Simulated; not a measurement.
The cost of calculations on CHCuO2

CHCuO2 (SMILES O=[C](O)[Cu]) has 5 atoms, and is taken here as neutral and with spin multiplicity 1. A run at the r²SCAN-D4/def2-SVP level (78 basis functions) took 2.5 s, on 1 thread of an Arm Neoverse V2.

Neighbour distances: Cu–C 1.96 Å, C–O 1.22 to 1.37 Å, O–H 0.98 Å. Single points, run with an electronic-structure code. Each one ran with 1 thread of an Arm Neoverse V2.

Method     Basis                    Energy (hartree)  Wall time  Notes
r²SCAN-D4  def2-SVP (78 functions)  −1829.16933       2.5 s      no search from other starts
HF         STO-3G (34 functions)    −1805.93288       2.6 s

No ratio is drawn from the two times, since the runs differ in settings.

The r²SCAN-D4/def2-SVP run was launched with:
    dft run input.yaml --threads 1 --pin off --max-ram 2610MiB --events-out events.jsonl --progress --plain --runs-dir runs

Times are wall-clock times, each measured once on a shared host, where other jobs can slow it. The program was a development build of December 2026, and later builds may differ in speed. Unless noted, its times include a search for a lower state from other starts. The results hold for the settings shown, and need not be converged.
